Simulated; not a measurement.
# CH6AlGaSn at 2 levels of theory: results, times and hardware

CH6AlGaSn has 10 atoms, and is taken here as neutral and with spin multiplicity 1. A run at the r²SCAN-D4/def2-SVP level (120 basis functions) finished in 3.0 s, on 2 threads of an Arm Neoverse V1.

Neighbour distances include: Al–Sn 2.74 Å, Sn–C 2.34 Å, Ga–C 2.32 Å, Al–C 2.12 Å. No bond of normal length joins CH5AlGaSn and H, which come within 2.15 Å. Single points, run with an electronic-structure code. Each run used 2 threads of an Arm Neoverse V1.

| Method | Basis | Energy (hartree) | Wall time | Notes |
| --- | --- | --- | --- | --- |
| r²SCAN-D4 | def2-SVP (120 functions) | −2422.88835 | 3.0 s | no search from other starts; core potential |
| HF | STO-3G (65 functions) | −8143.82865 | 6.3 s |  |

No ratio is drawn from the two times, since the runs differ in settings.

The r²SCAN-D4/def2-SVP run was launched with `dft run input.yaml --threads 2 --pin off --max-ram 4350MiB --events-out events.jsonl --progress --plain --runs-dir runs`.

Each time is the wall time of a single run on a shared host, where other jobs can slow it. The times of the program are those of a development build of December 2026. Unless noted, its times include a search for a lower state from other starts. Results belong to these settings; their convergence is not shown here.
